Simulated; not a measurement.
C5H5BrO2: results and run times by method

C5H5BrO2 (SMILES O=C(O)C1C=C(Br)C1) has 13 atoms, and is taken here as neutral and with spin multiplicity 1. A run at the CCSD(T)/def2-SVP level (155 basis functions) took 58 s, on 4 threads of an Arm Neoverse V1. Every run below took under a minute.

Neighbour distances include: C–Br 1.87 Å, C–O 1.21 to 1.35 Å, C–C 1.34 to 1.56 Å, O–H 0.97 Å. Single points, run with an electronic-structure code. Each one ran with 4 threads of an Arm Neoverse V1.

Method   Basis                       Energy (hartree)  Correlation energy (hartree)  Wall time  Notes
MP2      def2-TZVPP (335 functions)  −2916.02663       −1.53675                      14 s       16 frozen orbitals
CCSD(T)  def2-SVP (155 functions)    −2915.11171       −1.33417                      58 s       16 frozen orbitals

No cost ratio is given, since the runs differ in settings.

Another geometry was used too. Neighbour distances include: C–Br 1.88 Å, C–O 1.20 to 1.34 Å, C–C 1.33 to 1.56 Å, O–H 0.97 Å. Single point, run with an electronic-structure code. Settings: def2-SVP (155 functions); no search from other starts. r²SCAN-D4 took 2.3 s on 4 threads of an Arm Neoverse V1. Result: energy −2917.34962 hartree.

The CCSD(T)/def2-SVP run was launched with:
    dft run input.yaml --threads 4 --pin off --max-ram 7830MiB --events-out events.jsonl --progress --plain --runs-dir runs

Each time is the wall time of a single run on a shared host, where other jobs can slow it. The times of the program are those of a development build of December 2026. Unless noted, its times include a search for a lower state from other starts. Results belong to these settings; their convergence is not shown here.
